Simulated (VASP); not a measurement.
# Ti3Ge4 at 2 levels of theory: results, times and hardware

The system is a crystal of composition Ti3Ge4. A run at the r²SCAN level (14 atoms, 6×6×6 k mesh) finished in 40 min in VASP, with 1 MPI rank on an AMD EPYC (Zen 5).

Cell: 14 atoms, space group I-43d, edges of 6.742 Å, angles of 109.5°, 16.85 Å³ per atom. Single points with forces and stress, computed with VASP 6.6.1. Settings: a 6×6×6 k mesh; no spin polarisation.

| Method | Basis | Gap (eV) | Pressure (GPa) | Largest force (eV/Å) | Wall time | Hardware | Notes |
| --- | --- | --- | --- | --- | --- | --- | --- |
| PBE | PAW (Ge_d, Ti_sv), 500 eV | none | −0.1 | 0.001 | 7.1 min | 1 MPI rank, Intel Xeon | also fields on a grid |
| r²SCAN | PAW (Ge_d, Ti_sv), 550 eV | none | −1.7 | 0.039 | 40 min | 1 MPI rank, AMD EPYC (Zen 5) |  |

No ratio is drawn from the two times, since the runs differ in hardware and settings. The time of r²SCAN includes a first step with PBE, which took 9.3 min.

Each step of the r²SCAN run was launched with `mpirun -np 1 vasp_std > vasp.out`.

Each time is the wall time of a single run on a shared host, where other jobs can slow it. The results hold for the settings shown, and need not be converged.
